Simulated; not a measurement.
# Ga31AlP32 at 2 levels of theory: results, times and hardware

The system is a supercell of composition Ga31AlP32 with a charge of −1 per cell. A run at the HSE06 level (64 atoms, 1×1×1 shifted k mesh) took 46 s, on one NVIDIA GB200 GPU and 8 threads of an Arm Neoverse V2. Every run below took under a minute.

Cell: 64 atoms, edges of 10.877 Å, angles of 90°, 20.11 Å³ per atom. Single points with forces, populations and analysis of states, computed with an electronic-structure code. Settings: a 1×1×1 shifted k mesh; spin-polarised; symmetry off. Hardware for each run: one NVIDIA GB200 GPU and 8 threads of an Arm Neoverse V2.
- r²SCAN (plane waves to 500 eV with PAW): 6.0 s; gap 0.06 eV, largest force 0.045 eV/Å, net moment 0.98 μB
- HSE06 (plane waves to 420 eV with PAW): 46 s; largest force 0.079 eV/Å

No ratio is drawn from the two times, since the runs differ in settings. At one k point in this cell, the results of HSE06 may be off.

The HSE06 run was launched with `dft run in.yaml --threads 8 --pin off --max-ram 118750MiB --runs-dir r --events-out ev --progress --plain --backend cuda --devices 0, --max-vram 170GiB`.

Times are wall-clock times, each measured once on a host shared with other jobs, which makes it rough. Other jobs may have used the GPU too. The program was a development build of December 2026, and later builds may differ in speed. With spin, its times can include a search for a lower state. Gaps lie between the cell's highest filled and lowest empty level on the k mesh. The results hold for the settings shown, and need not be converged.
